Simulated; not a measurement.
What HF and r²SCAN cost for C4H4BF3O

C4H4BF3O (SMILES O=CC(=CCF)B(F)F) has 13 atoms, and is taken here as neutral and with spin multiplicity 1. A run at the r²SCAN-D4/def2-SVP level (146 basis functions) finished in 2.2 s, on 4 threads of an Arm Neoverse V1. Every run below took under ten seconds.

Neighbour distances include: C–F 1.37 Å, C–O 1.20 Å, B–F 1.31 to 1.32 Å, C–C 1.35 to 1.48 Å. Single points, computed with an electronic-structure code. Each one ran with 4 threads of an Arm Neoverse V1.

Method     Basis                     Energy (hartree)  Wall time  Notes
r²SCAN-D4  def2-SVP (146 functions)  −553.83696        2.2 s      no search from other starts
HF         STO-3G (49 functions)     −544.33905        0.22 s

No ratio is drawn from the two times, since the runs differ in settings.

The r²SCAN-D4/def2-SVP run was launched with:
    dft run input.yaml --threads 4 --pin off --max-ram 7830MiB --events-out events.jsonl --progress --plain --runs-dir runs

Each time is the wall time of a single run on a host shared with other jobs, which makes it rough. The program was a development build of December 2026, and later builds may differ in speed. Unless noted, its times include a search for a lower state from other starts. Results belong to these settings; their convergence is not shown here.
